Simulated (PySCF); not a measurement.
# C7H7Cl: results and run times by method

C7H7Cl (SMILES C#CC1(C)C(=C)C1Cl) has 15 atoms, and is taken here as neutral and with spin multiplicity 1. A TDDFT calculation at the PBE0/def2-SVPD level (223 basis functions) needed 47 s in PySCF, on 1 thread of an Arm Neoverse V1. Every run below took under a minute.

Neighbour distances: C–Cl 1.77 Å, C–C 1.20 to 1.53 Å, C–H 1.05 to 1.09 Å. TDDFT calculations with polarisability, run with PySCF 2.14.0 (with in-house routines). Settings: density fitting. Hardware for each run: 1 thread of an Arm Neoverse V1.
- PBE0 (def2-SVPD, 223 functions; 6 singlets and 2 triplets; also fields on a grid): 47 s; lowest singlet excitation 5.29 eV, HOMO–LUMO gap 6.55 eV
- WP04 (6-31++G**, 190 functions; 6 singlets and 2 triplets): 33 s; lowest singlet excitation 5.02 eV, HOMO–LUMO gap 5.55 eV

No ratio is drawn from the two times, since the runs differ in settings.

Times are wall-clock times, each measured once on a shared host, where other jobs can slow it. The results hold for the settings shown, and need not be converged.
